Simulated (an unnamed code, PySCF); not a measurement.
# The cost of calculations on GaAlNH5SO

GaAlNH5SO (SMILES [NH2][Ga]([SH])[O][AlH2]) has 10 atoms, and is taken here as neutral and with spin multiplicity 1. A run at the CCSD(T)/def2-TZVPP level (264 basis functions) finished in 2.6 min in the unnamed code, on 4 threads of an Intel Xeon Platinum 8259CL (Cascade Lake).

Neighbour distances include: Ga–S 2.20 Å, Ga–O 1.77 Å, Ga–N 1.80 Å, Al–O 1.68 Å. Single points, run with the unnamed code. Hardware for each run: 4 threads of an Intel Xeon Platinum 8259CL (Cascade Lake).

| Method | Basis | Energy (hartree) | Correlation energy (hartree) | HOMO–LUMO gap (eV) | Dipole (D) | Wall time | Notes |
| --- | --- | --- | --- | --- | --- | --- | --- |
| LDA | def2-TZVPP (264 functions) | −2692.21405 | – | 4.20 | – | 1.7 s |  |
| revPBE-D4 | def2-TZVPP (264 functions) | −2698.38125 | – | 4.31 | – | 2.5 s |  |
| B97M-V | def2-TZVPP (264 functions) | −2698.12038 | – | 4.70 | – | 8.5 s |  |
| r²SCAN-D4 | def2-TZVPP (264 functions) | −2698.54807 | – | 4.92 | 1.16 | 5.5 s | also forces |
| BHLYP-D4 | def2-TZVPP (264 functions) | −2698.59640 | – | 8.26 | – | 4.5 s |  |
| HSE06-D4 | def2-TZVPP (264 functions) | −2698.00754 | – | 5.59 | – | 4.8 s |  |
| PBE0-D4 | def2-TZVPP (264 functions) | −2698.02824 | – | 6.36 | – | 4.1 s |  |
| B2PLYP | def2-TZVPP (264 functions) | −2697.98137 | – | – | – | 8.0 s | 21 frozen orbitals |
| MP2 | def2-QZVPP (493 functions) | −2696.45265 | −1.23707 | – | – | 27 s | 21 frozen orbitals |
| RPA@PBE | def2-TZVPP (264 functions) | −2696.56652 | −1.49953 | – | – | 6.0 s | 21 frozen orbitals |
| CCSD(T) | def2-TZVPP (264 functions) | −2696.15213 | −1.00227 | – | – | 2.6 min | 21 frozen orbitals |

With matching settings and hardware, B2PLYP/def2-TZVPP took about 4.7 times as long as LDA/def2-TZVPP, RPA@PBE/def2-TZVPP about 3.5 times and CCSD(T)/def2-TZVPP about 91 times. No ratio to LDA/def2-TZVPP is drawn for r²SCAN-D4/def2-TZVPP or MP2/def2-QZVPP, since the runs differ in settings.

Another geometry was used too. Neighbour distances include: Ga–S 2.21 Å, Ga–O 1.79 Å, Ga–N 1.84 Å, Al–O 1.66 Å. Single points with forces, computed with PySCF 2.14.0. Settings: def2-SVP (121 functions). Hardware for each run: 1 thread of an Intel Xeon at 2.7 GHz.

| Method | Energy (hartree) | HOMO–LUMO gap (eV) | Dipole (D) |
| --- | --- | --- | --- |
| PBE | −2697.27578 | 4.40 | 1.55 |
| HF | −2694.51020 | 12.34 | 1.55 |
| PBE0 | −2697.38119 | 6.54 | 1.51 |

The CCSD(T)/def2-TZVPP run was launched with `dft run in.yaml --threads 4 --pin off --events-out ev --progress --plain --max-ram 10444MiB`.

Times are wall-clock times, each measured once on a host shared with other jobs, which makes it rough. The unnamed code was a development build of December 2026, and later builds may differ in speed. Unless noted, its times include a search for a lower state from other starts. Results belong to these settings; their convergence is not shown here.
